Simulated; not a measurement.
# How long does HSE06 take for YSc3O6?

The system is a crystal of composition YSc3O6. A run at the HSE06 level (10 atoms, 4×4×4 k mesh) needed 1.9 min, on 4 threads of an Intel Xeon 6975P-C (Granite Rapids). Every run below took under five minutes.

Cell: 10 atoms, space group Pm, edges of 5.653, 3.491 and 5.911 Å, angles of 90°, 88.9° and 90°, 11.66 Å³ per atom. Single points with forces, stress and bands on a path, computed with an electronic-structure code. Settings: no spin polarisation. Each one ran with 4 threads of an Intel Xeon 6975P-C (Granite Rapids).
- PBE (plane waves to 420 eV with PAW; 4×8×4 mesh): 7.2 s; gap 3.57 eV, pressure 3.3 GPa, largest force 0.062 eV/Å
- r²SCAN (plane waves to 500 eV with PAW; 4×8×4 mesh): 9.7 s; gap 4.04 eV, pressure 0.0 GPa, largest force 0.002 eV/Å
- HSE06 (plane waves to 420 eV with PAW; 4×4×4 mesh): 1.9 min; gap 5.39 eV, pressure −1.0 GPa, largest force 0.126 eV/Å
- PBE0 (plane waves to 420 eV with PAW; 4×4×4 mesh): 2.1 min; gap 6.15 eV, pressure −1.0 GPa, largest force 0.124 eV/Å

No ratio to PBE is drawn for r²SCAN, HSE06 or PBE0, since the runs differ in settings.

Starting cell: 10 atoms, space group Pm, edges of 5.728, 3.577 and 5.849 Å, angles of 90°, 87.1° and 90°, 11.97 Å³ per atom. Relaxation of cell and atoms, computed with an electronic-structure code. Further output: fields on a grid. Settings: plane waves to 500 eV with PAW; a 4×6×4 k mesh; no spin polarisation. r²SCAN took 75 s on 4 threads of an Intel Xeon 6975P-C (Granite Rapids). Result: relaxed volume 11.66 Å³/atom, gap 4.05 eV.

The HSE06 run was launched with `dft run input.yaml --threads 4 --pin off --max-ram 6451MiB --backend cpu --events-out ev --progress --plain --runs-dir out`.

Times are wall-clock times, each measured once on a host shared with other jobs, which makes it rough. The program was a development build of December 2026, and later builds may differ in speed. Gaps are read on the k mesh, which can miss the band edges. The results hold for the settings shown, and need not be converged.
